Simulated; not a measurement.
# What LDA and r²SCAN cost for CsFeCl3

The system is a crystal of composition CsFeCl3. A run at the r²SCAN+U level (10 atoms, 5×5×5 k mesh) took 5.9 s, on 4 threads of an AMD EPYC 9R45 (Zen 5). Every run below took under a minute.

Cell: 10 atoms, space group P6_3/mmc, edges of 7.246, 7.246 and 6.040 Å, angles of 90°, 90° and 120°, 27.46 Å³ per atom. Single points with forces and stress, run with an electronic-structure code.
- LDA+U (plane waves to 420 eV with PAW; 2×2×2 mesh; U = 5.3 eV on Fe; noncollinear spin; also fields on a grid): 21 s on 4 threads of an Arm Neoverse V2; gap 3.81 eV, pressure −2.1 GPa, largest force 0.184 eV/Å
- PBEsol (plane waves to 420 eV with PAW; 3×3×4 mesh; spin-polarised; also populations): 33 s on 1 thread of an Arm Neoverse V2; no gap, pressure −1.9 GPa, largest force 0.326 eV/Å, net moment 8.00 μB
- r²SCAN+U (plane waves to 500 eV with PAW (an earlier set); 5×5×5 mesh; U = 3.1 eV on Fe; no spin polarisation): 5.9 s on 4 threads of an AMD EPYC 9R45 (Zen 5); gap 3.60 eV, pressure −3.4 GPa, largest force 1.011 eV/Å

No ratio to LDA+U is drawn for r²SCAN+U, since the runs differ in hardware and settings.

The r²SCAN+U run was launched with `dft run input.yaml --threads 4 --pin off --max-ram 10240MiB --backend cpu --events-out ev --progress --plain --runs-dir out`.

Each time is the wall time of a single run on a shared host, where other jobs can slow it. The program was a development build of December 2026, and later builds may differ in speed. Gaps are read on the k mesh, which can miss the band edges. The results hold for the settings shown, and need not be converged.
